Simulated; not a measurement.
# The cost of calculations on CH2Si2

CH2Si2 (SMILES [Si]=C=[SiH2]) has 5 atoms, and is taken here as neutral and with spin multiplicity 3, which need not be its ground state. A run at the r²SCAN-D4/def2-SVP level (60 basis functions) finished in 3.9 s, on 1 thread of an Arm Neoverse V1. Every run below took under ten seconds.

Neighbour distances: Si–C 1.77 to 1.78 Å, Si–H 1.46 Å. Single points, run with an electronic-structure code. Settings: unrestricted. Hardware for each run: 1 thread of an Arm Neoverse V1.
- r²SCAN-D4 (def2-SVP, 60 functions; no search from other starts): 3.9 s; energy −617.81161 hartree
- HF (STO-3G, 25 functions): 0.66 s; energy −609.53999 hartree

No cost ratio is given, since the runs differ in settings. ⟨S²⟩ of the unrestricted determinant reaches 2.44, against 2.00 for a pure spin state.

The r²SCAN-D4/def2-SVP run was launched with `dft run input.yaml --threads 1 --pin off --max-ram 2610MiB --events-out events.jsonl --progress --plain --runs-dir runs`.

Times are wall-clock times, each measured once on a host shared with other jobs, which makes it rough. The times of the program are those of a development build of December 2026. Unless noted, its times include a search for a lower state from other starts. The results hold for the settings shown, and need not be converged.
